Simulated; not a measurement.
Timings for B2F: PBE and PBE0

B2F has 3 atoms, and is taken here with a charge of +1 and with spin multiplicity 1. A run at the PBE0-D4/def2-TZVP level (93 basis functions) finished in 0.25 s, on 4 threads of an Arm Neoverse V1, building on an earlier run. Every run below took under ten seconds.

Neighbour distances: B–F 1.23 Å. No bond of normal length joins BF and B, which come within 2.12 Å. Single points, computed with an electronic-structure code. Settings: def2-TZVP (93 functions); no search from other starts; started from an earlier run. Each run used 4 threads of an Arm Neoverse V1.

Method   Energy (hartree)  HOMO–LUMO gap (eV)  Wall time
PBE-D4   −148.95110        2.37                0.30 s
PBE0-D4  −148.95844        4.62                0.25 s

No cost ratio is given, because of a start from an earlier run.

The PBE0-D4 run was launched with:
    dft run in.yaml --threads 4 --pin off --events-out ev --progress --plain --max-ram 3916MiB

Times are wall-clock times, each measured once on a host shared with other jobs, which makes it rough. The program was a development build of December 2026, and later builds may differ in speed. Results belong to these settings; their convergence is not shown here.
